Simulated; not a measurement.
# How long does r²SCAN take for YCuAl?

The system is a crystal of composition YCuAl. A relaxation of cell and atoms at the r²SCAN level (9 atoms, 6×6×10 k mesh) finished in 7.0 min, on 1 thread of an Arm Neoverse V1.

Starting cell: 9 atoms, space group P-62m, edges of 7.020, 7.020 and 4.004 Å, angles of 90°, 90° and 120°, 18.99 Å³ per atom. Relaxations of cell and atoms, run with an electronic-structure code. Settings: a 6×6×10 k mesh; no spin polarisation.

| Method | Basis | Relaxed volume (Å³/atom) | Gap (eV) | Wall time | Hardware | Notes |
| --- | --- | --- | --- | --- | --- | --- |
| PBE | PAW, 420 eV | 19.26 | none | 2.2 min | 4 threads, AMD EPYC 7R43 (Zen 3) | also fields on a grid |
| PBEsol | PAW, 420 eV | 18.53 | none | 6.1 min | 4 threads, Intel Xeon at 2.5 GHz (Skylake/Cascade Lake) | also fields on a grid |
| r²SCAN | PAW, 500 eV | 19.02 | none | 7.0 min | 1 thread, Arm Neoverse V1 |  |

No ratio to PBE is drawn for r²SCAN, since the runs differ in hardware and settings.

The r²SCAN run was launched with `dft run input.yaml --threads 1 --pin off --max-ram 2560MiB --backend cpu --events-out ev --progress --plain --runs-dir out`.

Each time is the wall time of a single run on a host shared with other jobs, which makes it rough. The times of the program are those of a development build of December 2026. Results belong to these settings; their convergence is not shown here.
